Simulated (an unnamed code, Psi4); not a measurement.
# Timings for CuPF4: PBE, CCSD(T) and more

CuPF4 (SMILES [F][Cu-][P+](F)(F)F) has 6 atoms, and is taken here as neutral and with spin multiplicity 1. A run at the CCSD(T)/def2-TZVPP level (230 basis functions) took 4.3 min in the unnamed code, on 4 threads of an Arm Neoverse V1.

Neighbour distances: Cu–P 2.09 Å, Cu–F 1.75 Å, P–F 1.55 Å. Single points, run with the unnamed code. Each run used 4 threads of an Arm Neoverse V1.

| Method | Basis | Energy (hartree) | Correlation energy (hartree) | HOMO–LUMO gap (eV) | Dipole (D) | Wall time | Notes |
| --- | --- | --- | --- | --- | --- | --- | --- |
| BLYP-D4 | def2-TZVPP (230 functions) | −2381.70733 | – | 4.23 | – | 2.3 s |  |
| revPBE-D4 | def2-TZVPP (230 functions) | −2381.32586 | – | 4.17 | – | 1.9 s |  |
| B97M-V | def2-TZVPP (230 functions) | −2381.04275 | – | 4.45 | – | 8.0 s |  |
| r²SCAN-D4 | def2-TZVPP (230 functions) | −2381.42618 | – | 4.45 | 4.59 | 5.0 s | also forces |
| CAM-B3LYP-D4 | def2-TZVPP (230 functions) | −2381.64906 | – | 9.14 | – | 4.3 s |  |
| HSE06-D4 | def2-TZVPP (230 functions) | −2380.83593 | – | 5.72 | – | 4.1 s |  |
| PBE0-D4 | def2-TZVPP (230 functions) | −2380.86140 | – | 6.51 | – | 3.5 s |  |
| PBE-QIDH | def2-TZVPP (230 functions) | −2380.47438 | – | – | – | 6.5 s | 18 frozen orbitals |
| MP2 | def2-QZVPP (398 functions) | −2379.67223 | −1.84402 | – | – | 19 s | 18 frozen orbitals |
| RPA@PBE | def2-TZVPP (230 functions) | −2380.00003 | −2.37239 | – | – | 11 s | 18 frozen orbitals |
| CCSD(T) | def2-TZVPP (230 functions) | −2379.43371 | −1.67758 | – | – | 4.3 min | 18 frozen orbitals |

At the same numerical settings on the same kind of machine, PBE-QIDH/def2-TZVPP took about 2.9 times as long as BLYP-D4/def2-TZVPP, RPA@PBE/def2-TZVPP about 4.7 times and CCSD(T)/def2-TZVPP about 110 times. No ratio to BLYP-D4/def2-TZVPP is drawn for r²SCAN-D4/def2-TZVPP or MP2/def2-QZVPP, since the runs differ in settings.

Neighbour distances: Cu–P 2.09 Å, Cu–F 1.75 Å, P–F 1.55 Å. Single points, computed with Psi4 1.11. Settings: density fitting. Hardware for each run: 2 threads of an AMD EPYC 7R43 (Zen 3).

| Method | Basis | Energy (hartree) | Correlation energy (hartree) | HOMO–LUMO gap (eV) | Dipole (D) | Notes |
| --- | --- | --- | --- | --- | --- | --- |
| PBE-D4 | def2-TZVPP (230 functions) | −2380.85633 | – | 4.17 | 4.43 |  |
| r²SCAN-D4 | def2-TZVPP (230 functions) | −2381.42583 | – | 4.45 | 4.60 |  |
| B3LYP-D4 | def2-TZVPP (230 functions) | −2381.68472 | – | 6.08 | 4.82 |  |
| MP2 | def2-QZVPP (398 functions) | −2380.02166 | −2.19376 | – | – | 14 frozen orbitals; density fitting for correlation |

No ratio to PBE-D4/def2-TZVPP is drawn for r²SCAN-D4/def2-TZVPP, B3LYP-D4/def2-TZVPP or MP2/def2-QZVPP, since the runs differ in settings.

The CCSD(T)/def2-TZVPP run was launched with `dft run in.yaml --threads 4 --pin off --events-out ev --progress --plain --max-ram 10444MiB`.

Times are wall-clock times, each measured once on a host shared with other jobs, which makes it rough. The unnamed code was a development build of December 2026, and later builds may differ in speed. Unless noted, its times include a search for a lower state from other starts. Results belong to these settings; their convergence is not shown here.
